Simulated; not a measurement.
# The cost of calculations on Mg11MnS11Br2

Mg11MnS11Br2 has 25 atoms, and is taken here with a charge of −1 and with spin multiplicity 5, which need not be its ground state. A run at the PBE0-D4/def2-SVP level (491 basis functions) needed 29 s, on one NVIDIA H100 GPU and 2 threads of an AMD EPYC 7R13 (Zen 3). Every run below took under five minutes.

Neighbour distances include: Mg–Br 2.52 to 2.69 Å, Mn–S 2.41 to 2.47 Å, Mg–Mn 3.03 to 3.43 Å, Mg–S 2.32 to 3.01 Å. Single points, run with an electronic-structure code. Settings: def2-SVP (491 functions); unrestricted; no search from other starts; density fitting. Each run used one NVIDIA H100 GPU and 2 threads of an AMD EPYC 7R13 (Zen 3).
- PBE-D4 (started from an earlier run): 31 s; energy −12874.96188 hartree
- r²SCAN-D4 (started from an earlier run): 39 s; energy −12878.64894 hartree
- CAM-B3LYP-D4 (started from an earlier run): 60 s; energy −12879.57274 hartree
- PBE0-D4: 29 s; energy −12875.74992 hartree

No ratio to PBE-D4 is drawn for r²SCAN-D4, CAM-B3LYP-D4 or PBE0-D4, because of different settings or a start from an earlier run. ⟨S²⟩ of the unrestricted determinant reaches 6.87, against 6.00 for a pure spin state. A busy host probably lengthened the runs of PBE-D4, r²SCAN-D4 and PBE0-D4.

The PBE0-D4 run was launched with `dft run in.yaml --threads 2 --pin off --events-out ev --progress --plain --max-ram 32768MiB --backend cuda --devices 0, --max-vram 18GiB`.

Times are wall-clock times, each measured once on a host shared with other jobs, which makes it rough. Other jobs may have used the GPU too. The times of the program are those of a development build of December 2026. Results belong to these settings; their convergence is not shown here.
